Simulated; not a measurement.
# The cost of calculations on CaZr2N2

The system is a crystal of composition CaZr2N2. A run at the r²SCAN level (10 atoms, 12×12×2 k mesh) finished in 35 s, on 1 thread of an Intel Xeon 6975P-C (Granite Rapids). Every run below took under a minute.

Cell: 10 atoms, space group P6_3mc, edges of 3.302, 3.302 and 16.880 Å, angles of 90°, 90° and 120°, 15.94 Å³ per atom. Single points with forces and stress, computed with an electronic-structure code. Settings: no spin polarisation. Hardware for each run: 1 thread of an Intel Xeon 6975P-C (Granite Rapids).

| Method | Basis | k mesh | Gap (eV) | Pressure (GPa) | Largest force (eV/Å) | Wall time |
| --- | --- | --- | --- | --- | --- | --- |
| PBE | PAW, 420 eV | 6×6×2 | none | 0.0 | 0.039 | 5.0 s |
| r²SCAN | PAW, 500 eV | 12×12×2 | none | −0.9 | 0.203 | 35 s |

No ratio is drawn from the two times, since the runs differ in settings.

The r²SCAN run was launched with `dft run input.yaml --threads 1 --pin off --max-ram 2560MiB --backend cpu --events-out ev --progress --plain --runs-dir out`.

Each time is the wall time of a single run on a host shared with other jobs, which makes it rough. The times of the program are those of a development build of December 2026. Results belong to these settings; their convergence is not shown here.
